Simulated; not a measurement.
# InGaH3F: results and run times by method

InGaH3F (SMILES [F][GaH2-][InH+]) has 6 atoms, and is taken here as neutral and with spin multiplicity 1. A run at the r²SCAN-D4/def2-SVP level (87 basis functions) needed 5.1 s, on 1 thread of an Arm Neoverse N1.

Neighbour distances: In–Ga 2.90 Å, Ga–F 1.76 Å, In–H 1.91 Å, Ga–H 1.56 Å. Single points, run with an electronic-structure code. Each run used 1 thread of an Arm Neoverse N1.

| Method | Basis | Energy (hartree) | HOMO–LUMO gap (eV) | Wall time | Notes |
| --- | --- | --- | --- | --- | --- |
| r²SCAN-D4 | def2-SVP (87 functions) | −2216.33639 | 3.25 | 5.1 s | no search from other starts; core potential |
| HF | STO-3G (53 functions) | −7683.47795 | – | 1.7 s |  |

No cost ratio is given, since the runs differ in settings.

The r²SCAN-D4/def2-SVP run was launched with `dft run input.yaml --threads 1 --pin off --max-ram 2610MiB --events-out events.jsonl --progress --plain --runs-dir runs`.

Times are wall-clock times, each measured once on a host shared with other jobs, which makes it rough. The program was a development build of December 2026, and later builds may differ in speed. Unless noted, its times include a search for a lower state from other starts. Results belong to these settings; their convergence is not shown here.
